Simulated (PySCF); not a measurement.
# Timings for C4H12GeSi: KT2 and PBE0

C4H12GeSi (SMILES CC1CC1[SiH2][GeH3]) has 18 atoms, and is taken here as neutral and with spin multiplicity 1. An NMR calculation at the PBE0/pcSseg-1 level (193 basis functions) took 41 s in PySCF, on 1 thread of an Arm Neoverse V1. Every run below took under a minute.

Neighbour distances include: Ge–Si 2.38 Å, Si–C 1.87 Å, C–C 1.49 to 1.51 Å, Ge–H 1.54 Å. NMR calculations, computed with PySCF 2.14.0 (with in-house routines). Settings: pcSseg-1 (193 functions); density fitting. Hardware for each run: 1 thread of an Arm Neoverse V1.
- KT2: 39 s; mean C shielding 170.8 ppm, mean H shielding 29.14 ppm, HOMO–LUMO gap 6.20 eV
- PBE0 (also field gradients and fields on a grid): 41 s; mean C shielding 173.3 ppm, mean H shielding 29.28 ppm, HOMO–LUMO gap 8.21 eV

No ratio is drawn from the two times, since the runs differ in settings.

Times are wall-clock times, each measured once on a host shared with other jobs, which makes it rough. The results hold for the settings shown, and need not be converged.
